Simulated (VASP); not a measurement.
# AuSi2 at 2 levels of theory: results, times and hardware

The system is a crystal of composition AuSi2. A run at the r²SCAN level (3 atoms, 8×8×8 k mesh) took 47 s in VASP, with 1 MPI rank on an Intel Xeon 6975P-C (Granite Rapids).

Starting cell: 3 atoms, space group I4/mmm, edges of 4.409 Å, angles of 122.8°, 122.8° and 85.2°, 19.26 Å³ per atom. Relaxation of cell and atoms, computed with VASP 6.6.1. Settings: plane waves to 500 eV with PAW (Au, Si); a 7×7×7 k mesh; no spin polarisation. PBE took 1.9 min with 1 MPI rank on an Intel Xeon Platinum 8481C (Sapphire Rapids). Result: relaxed volume 19.97 Å³/atom, no gap.

Another cell: 3 atoms, space group I4/mmm, edges of 3.250, 3.250 and 4.606 Å, angles of 69.3°, 69.3° and 90°, 14.05 Å³ per atom. Single point with forces, stress and fields on a grid, run with VASP 6.6.1. Settings: plane waves to 520 eV with PAW (Au, Si); an 8×8×8 k mesh; no spin polarisation. r²SCAN took 47 s with 1 MPI rank on an Intel Xeon 6975P-C (Granite Rapids). Result: no gap, pressure 25.9 GPa, largest force 0.727 eV/Å.

The forces show that the atoms are well away from equilibrium. The time of r²SCAN includes a first step with PBE, which took 9.3 s.

Each step of the r²SCAN run was launched with `mpirun -np 1 vasp_std > vasp.out`.

Each time is the wall time of a single run on a shared host, where other jobs can slow it. The results hold for the settings shown, and need not be converged.
